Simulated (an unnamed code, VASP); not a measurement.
# Mg12F24: PBEsol and HSE06

The system is a slab of composition Mg12F24. A run at the HSE06 level (36 atoms, 4×2×1 k mesh) finished in 25 s in the unnamed code, on one NVIDIA GB300 GPU and 8 threads of an Arm Neoverse V2.

Cell: 36 atoms, edges of 3.062, 6.560 and 31.979 Å, angles of 90°. Single point with forces, populations and analysis of states, run with the unnamed code. Settings: plane waves to 420 eV with PAW; a 4×2×1 k mesh; no spin polarisation. HSE06 took 25 s on one NVIDIA GB300 GPU and 8 threads of an Arm Neoverse V2. Result: gap 8.18 eV, largest force 0.150 eV/Å.

The cell is the same as above. Single point with forces and stress, computed with VASP 6.6.1. Settings: plane waves to 520 eV with PAW (F, Mg); a 6×3×1 k mesh; no spin polarisation; PBEsol. Result: gap 5.87 eV, largest force 0.049 eV/Å.

The HSE06 run was launched with `dft run in.yaml --threads 8 --pin off --max-ram 118750MiB --runs-dir r --events-out ev --progress --plain --backend cuda --devices 0,`.

Times are wall-clock times, each measured once on a shared host, where other jobs can slow it. Other jobs may have used the GPU too. The unnamed code was a development build of December 2026, and later builds may differ in speed. Gaps lie between the cell's highest filled and lowest empty level on the k mesh. The results hold for the settings shown, and need not be converged.
